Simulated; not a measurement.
# The cost of calculations on C10H8F2Mn

C10H8F2Mn has 21 atoms, and is taken here as neutral and with spin multiplicity 2. A run at the MP2/def2-TZVP level (465 basis functions) took 11 min, on 8 threads of an Arm Neoverse N1, building on an earlier run.

Neighbour distances: Mn–C 2.05 to 2.17 Å, C–F 1.33 Å, C–C 1.42 to 1.44 Å, C–H 1.09 Å. Single points, run with an electronic-structure code. Settings: unrestricted; no search from other starts; started from an earlier run. Each one ran with 8 threads of an Arm Neoverse N1.
- PBE-D4 (def2-TZVP, 465 functions): 26 s; energy −1735.93284 hartree
- r²SCAN-D4 (def2-TZVP, 465 functions): 51 s; energy −1736.49218 hartree
- HF (STO-3G, 86 functions): 7.0 s; energy −1712.21000 hartree
- HSE06-D4 (def2-TZVP, 465 functions): 2.7 min; energy −1735.90271 hartree
- PBE0-D4 (def2-TZVP, 465 functions): 2.6 min; energy −1735.94123 hartree
- MP2 (def2-TZVP, 465 functions; 17 frozen orbitals): 11 min; energy −1734.68639 hartree, correlation energy −2.62430 hartree

No ratio to PBE-D4/def2-TZVP is drawn for the higher levels, because of a start from an earlier run. ⟨S²⟩ of the unrestricted determinant reaches 1.92, against 0.75 for a pure spin state.

The MP2/def2-TZVP run was launched with `dft run in.yaml --threads 8 --pin off --events-out ev --progress --plain --max-ram 19148MiB`.

Times are wall-clock times, each measured once on a host shared with other jobs, which makes it rough. The program was a development build of December 2026, and later builds may differ in speed. Results belong to these settings; their convergence is not shown here.
